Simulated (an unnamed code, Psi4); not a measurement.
# AlHOF: results and run times by method

AlHOF (SMILES [O][AlH][F]) has 4 atoms, and is taken here as neutral and with spin multiplicity 4, which need not be its ground state.

Neighbour distances: Al–F 1.64 Å, Al–O 1.73 Å, Al–H 1.56 Å. Single points, run with the unnamed code. Settings: STO-3G (20 functions); unrestricted. Hardware for each run: 1 thread of an Arm Neoverse V1.

| Method | Energy (hartree) | Correlation energy (hartree) | Wall time | Notes |
| --- | --- | --- | --- | --- |
| PBE | −412.08593 | – | 5.4 s |  |
| revPBE | −412.31104 | – | 5.7 s |  |
| r²SCAN | −412.33131 | – | 19 s |  |
| HF | −411.25263 | – | 0.46 s |  |
| HSE06 | −412.12330 | – | 6.0 s |  |
| PBE0 | −412.13467 | – | 5.1 s |  |
| r²SCAN0 | −412.31209 | – | 15 s |  |
| B2PLYP | −412.05211 | – | 5.4 s | 7 frozen orbitals |
| MP2 | −411.29179 | −0.03916 | 0.40 s | 7 frozen orbitals |
| RPA@PBE | −411.42434 | −0.28302 | 8.1 s | 7 frozen orbitals |
| CCSD(T) | −411.31508 | −0.06245 | 0.62 s | 7 frozen orbitals |
| CCSDT | −411.31636 | −0.06374 | 2.1 s | 7 frozen orbitals |
| CCSDT(Q) | −411.31670 | −0.06408 | 2.6 s | 7 frozen orbitals |
| CCSDTQ | −411.31648 | −0.06385 | 2.0 min | 7 frozen orbitals |
| full CI | −411.31644 | – | 12 s | 7 frozen orbitals |

No ratio to PBE is drawn for the higher levels, because of different settings or searches for a lower state. CCSDTQ lies 1.40 millihartree below CCSD(T).

The geometry is the same as above. Single points, computed with Psi4 1.11. Settings: def2-TZVPP (118 functions); unrestricted. Each one ran with 1 thread of an Intel Xeon 6975P-C (Granite Rapids).

| Method | Energy (hartree) | Correlation energy (hartree) | Dipole (D) | Notes |
| --- | --- | --- | --- | --- |
| ωB97X-V | −417.85464 | – | 1.84 |  |
| DSD-PBEP86 | −417.45418 | – | – | 7 frozen orbitals; density fitting for correlation |
| MP3 | −417.21812 | −0.50221 | – | 7 frozen orbitals |

No ratio to ωB97X-V is drawn for DSD-PBEP86 or MP3, since the runs differ in settings.

The MP3/def2-TZVPP run was launched with `python calc.py`.

Times are wall-clock times, each measured once on a shared host, where other jobs can slow it. The times of the unnamed code are those of a development build of December 2026. Unless noted, its times include a search for a lower state from other starts. Results belong to these settings; their convergence is not shown here.
